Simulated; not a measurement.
The cost of calculations on BPH4

BPH4 (SMILES B=[PH3]) has 6 atoms, and is taken here as neutral and with spin multiplicity 3, which need not be its ground state. A run at the CCSD(T)/def2-TZVPP level (129 basis functions) finished in 43 s, on 1 thread of an Intel Xeon at 2.5 GHz (Skylake/Cascade Lake). Every run below took under a minute.

Neighbour distances: B–P 1.83 Å, P–H 1.42 to 1.44 Å, B–H 1.20 Å. Single points, computed with an electronic-structure code. Settings: unrestricted. Hardware for each run: 1 thread of an Intel Xeon at 2.5 GHz (Skylake/Cascade Lake).

Method   Basis                       Energy (hartree)  Correlation energy (hartree)  Dipole (D)  Wall time  Notes
PBE0     def2-TZVPD (116 functions)  −368.32052        –                             3.02        7.5 s      also forces
CCSD(T)  def2-TZVPP (129 functions)  −367.94912        −0.29356                      –           43 s       6 frozen orbitals

No ratio is drawn from the two times, since the runs differ in settings.

The CCSD(T)/def2-TZVPP run was launched with:
    dft run input.yaml --threads 1 --pin off --max-ram 2610MiB --events-out events.jsonl --progress --plain --runs-dir runs

Times are wall-clock times, each measured once on a host shared with other jobs, which makes it rough. The times of the program are those of a development build of December 2026. Unless noted, its times include a search for a lower state from other starts. The results hold for the settings shown, and need not be converged.
